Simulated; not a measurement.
# LaGaO3 at 2 levels of theory: results, times and hardware

The system is a periodic cell of composition LaGaO3. A run at the HSE06 level (40 atoms, 1×1×1 k mesh) took 24 s, on one NVIDIA H100 GPU and 2 threads of an AMD EPYC 7R13 (Zen 3). Every run below took under a minute.

Cell: 40 atoms, edges of 7.774 Å, angles of 90°, 11.75 Å³ per atom. Single point with forces, populations and analysis of states, computed with an electronic-structure code. Settings: plane waves to 420 eV with PAW; a 1×1×1 k mesh; no spin polarisation. HSE06 took 24 s on one NVIDIA H100 GPU and 2 threads of an AMD EPYC 7R13 (Zen 3). Result: gap 5.50 eV, largest force 0.118 eV/Å.

Starting cell: 40 atoms, edges of 7.718 Å, angles of 90°, 11.49 Å³ per atom. Relaxation of the atoms and part of the cell, run with an electronic-structure code. Further output: populations and fields on a grid. Settings: plane waves to 420 eV with PAW; a 1×1×1 shifted k mesh; no spin polarisation; symmetry off. PBEsol took 38 s on one NVIDIA H100 GPU and 2 threads of an AMD EPYC 7R13 (Zen 3). Result: relaxed volume 11.75 Å³/atom, gap 4.62 eV.

The HSE06 run was launched with `dft run in.yaml --threads 2 --pin off --max-ram 20900MiB --runs-dir r --events-out ev --progress --plain --backend cuda --devices 0, --max-vram 18GiB`.

Times are wall-clock times, each measured once on a shared host, where other jobs can slow it. Other jobs may have used the GPU too. The times of the program are those of a development build of December 2026. Gaps are read on the k mesh, which can miss the band edges. The 1×1×1 mesh is coarse, and a denser one would cost more. The results hold for the settings shown, and need not be converged.
